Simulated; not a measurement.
# ZnSn12 at 6 levels of theory: results, times and hardware

ZnSn12 has 13 atoms, and is taken here with a charge of +1 and with spin multiplicity 2. A run at the RPA@PBE/def2-SVP level (343 basis functions) needed 10 s, on one NVIDIA H100 GPU and 2 threads of an AMD EPYC 7R13 (Zen 3), building on an earlier run. Every run below took under a minute.

Neighbour distances: Sn–Sn 3.03 to 3.46 Å, Zn–Sn 2.80 to 2.88 Å. Single points, computed with an electronic-structure code. Settings: unrestricted; no search from other starts. Each run used one NVIDIA H100 GPU and 2 threads of an AMD EPYC 7R13 (Zen 3).

| Method | Basis | Energy (hartree) | Correlation energy (hartree) | Wall time | Notes |
| --- | --- | --- | --- | --- | --- |
| PBE-D4 | def2-SVP (343 functions) | −4350.89087 | – | 4.8 s | core potential; started from an earlier run |
| r²SCAN-D4 | def2-TZVP (648 functions) | −4352.36770 | – | 7.5 s | density fitting; core potential; started from an earlier run |
| HF | STO-3G (342 functions) | −73317.11592 | – | 33 s |  |
| PBE0-D4 | def2-SVP (343 functions) | −4350.96119 | – | 8.0 s | core potential; started from an earlier run |
| MP2 | def2-SVP (343 functions) | −4339.59397 | −1.74416 | 10 s | 57 frozen orbitals; core potential; started from an earlier run |
| RPA@PBE | def2-SVP (343 functions) | −4340.07577 | −2.39149 | 10 s | 57 frozen orbitals; core potential; started from an earlier run |

No ratio to PBE-D4/def2-SVP is drawn for the higher levels, because of different settings or a start from an earlier run. ⟨S²⟩ of the unrestricted determinant reaches 2.20, against 0.75 for a pure spin state.

The RPA@PBE/def2-SVP run was launched with `dft run in.yaml --threads 2 --pin off --events-out ev --progress --plain --max-ram 22528MiB --backend cuda --devices 0, --max-vram 18GiB`.

Times are wall-clock times, each measured once on a shared host, where other jobs can slow it. Other jobs may have used the GPU too. The program was a development build of December 2026, and later builds may differ in speed. The results hold for the settings shown, and need not be converged.
